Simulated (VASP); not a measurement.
# Timings for Mo2Te: PBE and r²SCAN

The system is a crystal of composition Mo2Te. A run at the r²SCAN level (3 atoms, 12×12×6 k mesh) took 7.4 min in VASP, with 1 MPI rank on an AMD EPYC (Zen 5). Every run below took under ten minutes.

Cell: 3 atoms, space group P-3m1, edges of 3.225, 3.225 and 6.438 Å, angles of 90°, 90° and 120°, 19.33 Å³ per atom. Single points with forces and stress, run with VASP 6.6.1. Settings: a 12×12×6 k mesh; no spin polarisation. Hardware for each run: 1 MPI rank on an AMD EPYC (Zen 5).
- PBE (plane waves to 500 eV with PAW (Mo_sv, Te)): 71 s; no gap, pressure 0.2 GPa, largest force 0.038 eV/Å
- r²SCAN (plane waves to 550 eV with PAW (Mo_sv, Te)): 7.4 min; no gap, pressure −0.9 GPa, largest force 0.280 eV/Å

No ratio is drawn from the two times, since the runs differ in settings. The time of r²SCAN includes a first step with PBE, which took 1.8 min.

Each step of the r²SCAN run was launched with `mpirun -np 1 vasp_std > vasp.out`.

Each time is the wall time of a single run on a host shared with other jobs, which makes it rough. Results belong to these settings; their convergence is not shown here.
